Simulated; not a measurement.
# How long does r²SCAN take for LuH2?

The system is a crystal of composition LuH2. A run at the r²SCAN level (6 atoms, 10×10×6 k mesh) finished in 48 s, on 1 thread of an Intel Xeon at 2.5 GHz (Skylake/Cascade Lake). Every run below took under five minutes.

Starting cell: 6 atoms, space group P4/nmm, edges of 3.373, 3.373 and 5.369 Å, angles of 90°, 10.18 Å³ per atom. Relaxation of cell and atoms, run with an electronic-structure code. Settings: plane waves to 420 eV with PAW; a 10×10×6 k mesh; no spin polarisation. PBE took 2.3 min on 1 thread of an Intel Xeon at 2.5 GHz (Skylake/Cascade Lake). Result: relaxed volume 10.17 Å³/atom, no gap.

Another cell: 6 atoms, space group P4/nmm, edges of 3.376, 3.376 and 5.356 Å, angles of 90°, 10.17 Å³ per atom. Single point with forces and stress, run with an electronic-structure code. Settings: plane waves to 500 eV with PAW; a 10×10×6 k mesh; no spin polarisation. r²SCAN took 48 s on 1 thread of an Intel Xeon at 2.5 GHz (Skylake/Cascade Lake). Result: no gap, pressure −1.2 GPa, largest force 0.102 eV/Å.

The r²SCAN run was launched with `dft run input.yaml --threads 1 --pin off --max-ram 2560MiB --backend cpu --events-out ev --progress --plain --runs-dir out`.

Each time is the wall time of a single run on a host shared with other jobs, which makes it rough. The times of the program are those of a development build of December 2026. Results belong to these settings; their convergence is not shown here.
